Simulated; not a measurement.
How long does CCSD(T) take for GaSiH4OCl?

GaSiH4OCl has 8 atoms, and is taken here as neutral and with spin multiplicity 1. A run at the CCSD(T)/def2-SVP level (102 basis functions) finished in 8.7 s, on 2 threads of an AMD EPYC 7R43 (Zen 3). Every run below took under ten seconds.

Neighbour distances include: Ga–Cl 2.18 Å, Ga–Si 2.40 Å, Ga–O 1.79 Å, Si–H 1.49 Å. Single points, computed with an electronic-structure code. Each run used 2 threads of an AMD EPYC 7R43 (Zen 3).

Method   Basis                       Energy (hartree)  Correlation energy (hartree)  Wall time  Notes
MP2      def2-TZVPP (219 functions)  −2749.81020       −0.77987                      6.0 s      20 frozen orbitals
CCSD(T)  def2-SVP (102 functions)    −2749.10303       −0.67985                      8.7 s      20 frozen orbitals

No ratio is drawn from the two times, since the runs differ in settings.

Another geometry was used too. Neighbour distances include: Ga–Cl 2.12 Å, Ga–Si 2.39 Å, Ga–O 1.74 Å, Si–H 1.47 Å. Single point, run with an electronic-structure code. Settings: def2-SVP (102 functions); no search from other starts. r²SCAN-D4 took 3.0 s on 2 threads of an AMD EPYC 7R43 (Zen 3). Result: energy −2751.61398 hartree.

The CCSD(T)/def2-SVP run was launched with:
    dft run input.yaml --threads 2 --pin off --max-ram 4350MiB --events-out events.jsonl --progress --plain --runs-dir runs

Each time is the wall time of a single run on a host shared with other jobs, which makes it rough. The program was a development build of December 2026, and later builds may differ in speed. Unless noted, its times include a search for a lower state from other starts. Results belong to these settings; their convergence is not shown here.
